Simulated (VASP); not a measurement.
# Ga5Si2As5 at 2 levels of theory: results, times and hardware

The system is an interface cell of composition Ga5Si2As5. A run at the HSE06 level (12 atoms, 4×3×1 k mesh) took 13 min in VASP, with 4 MPI ranks on an Intel Xeon Platinum 8375C (Ice Lake).

Cell: 12 atoms, edges of 3.842, 5.433 and 12.197 Å, angles of 90°. Single points with forces and stress, run with VASP 6.6.1. Settings: plane waves to 400 eV with PAW (As, Ga_d, Si); no spin polarisation.

| Method | k mesh | Gap (eV) | Largest force (eV/Å) | Wall time | Hardware | Notes |
| --- | --- | --- | --- | --- | --- | --- |
| PBEsol | 6×4×2 | 0.19 | 0.023 | 3.5 min | 1 MPI rank, Intel Xeon (Emerald Rapids) |  |
| HSE06 | 4×3×1 | 1.00 | 0.125 | 13 min | 4 MPI ranks, Intel Xeon Platinum 8375C (Ice Lake) | PRECFOCK = Fast; also fields on a grid |

No ratio is drawn from the two times, since the runs differ in hardware and settings. The time of HSE06 includes a first step with PBE, which took 32 s.

Each step of the HSE06 run was launched with `mpirun -np 4 vasp_std > vasp.out`.

Times are wall-clock times, each measured once on a shared host, where other jobs can slow it. Gaps lie between the cell's highest filled and lowest empty level on the k mesh. The results hold for the settings shown, and need not be converged.
